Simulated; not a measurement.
C4H7N: results and run times by method

C4H7N (SMILES NC1C=CC1) has 12 atoms, and is taken here as neutral and with spin multiplicity 3, which need not be its ground state. A run at the B3LYP5/def2-SVPD level (156 basis functions) finished in 7.5 s, on 4 threads of an Arm Neoverse V2.

Neighbour distances: C–N 1.44 Å, C–C 1.33 to 1.58 Å, N–H 1.01 Å, C–H 1.08 to 1.10 Å. Single points, computed with an electronic-structure code. Settings: no search from other starts. Each one ran with 4 threads of an Arm Neoverse V2.

Method  Basis                       Energy (hartree)  Dipole (D)  Wall time  Notes
LDA     def2-TZVPP (253 functions)  −209.32598        1.61        2.1 s      restricted open-shell; also forces
B3LYP5  def2-SVPD (156 functions)   −210.88792        –           7.5 s      unrestricted

No cost ratio is given, since the runs differ in settings.

The B3LYP5/def2-SVPD run was launched with:
    dft run in.yaml --threads 4 --pin off --events-out ev --progress --plain --max-ram 10444MiB

Times are wall-clock times, each measured once on a host shared with other jobs, which makes it rough. The times of the program are those of a development build of December 2026. The results hold for the settings shown, and need not be converged.
